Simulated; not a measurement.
# How long does r²SCAN take for PdCdF6?

The system is a crystal of composition PdCdF6. A relaxation of cell and atoms at the r²SCAN+rVV10 level (8 atoms, 6×4×4 k mesh) needed 2.3 min, on 4 threads of an Arm Neoverse V1. Every run below took under five minutes.

Starting cell: 8 atoms, space group Amm2, edges of 3.432, 6.443 and 6.443 Å, angles of 58.8°, 90° and 90°, 15.24 Å³ per atom. Relaxation of cell and atoms, computed with an electronic-structure code. Further output: fields on a grid. Settings: plane waves to 500 eV with PAW; a 6×4×4 k mesh; no spin polarisation. r²SCAN+rVV10 took 2.3 min on 4 threads of an Arm Neoverse V1. Result: relaxed volume 14.11 Å³/atom, no gap.

Starting cell: 8 atoms, space group Amm2, edges of 4.185, 5.352 and 5.352 Å, angles of 63.3°, 90° and 90°, 13.38 Å³ per atom. Relaxation of cell and atoms, run with an electronic-structure code. Settings: plane waves to 420 eV with PAW; a 6×4×4 k mesh; no spin polarisation. PBEsol took 3.1 min on 4 threads of an Arm Neoverse V1. Result: relaxed volume 15.24 Å³/atom, no gap.

The r²SCAN+rVV10 run was launched with `dft run input.yaml --threads 4 --pin off --max-ram 4608MiB --backend cpu --events-out ev --progress --plain --runs-dir out`.

Each time is the wall time of a single run on a host shared with other jobs, which makes it rough. The program was a development build of December 2026, and later builds may differ in speed. Results belong to these settings; their convergence is not shown here.
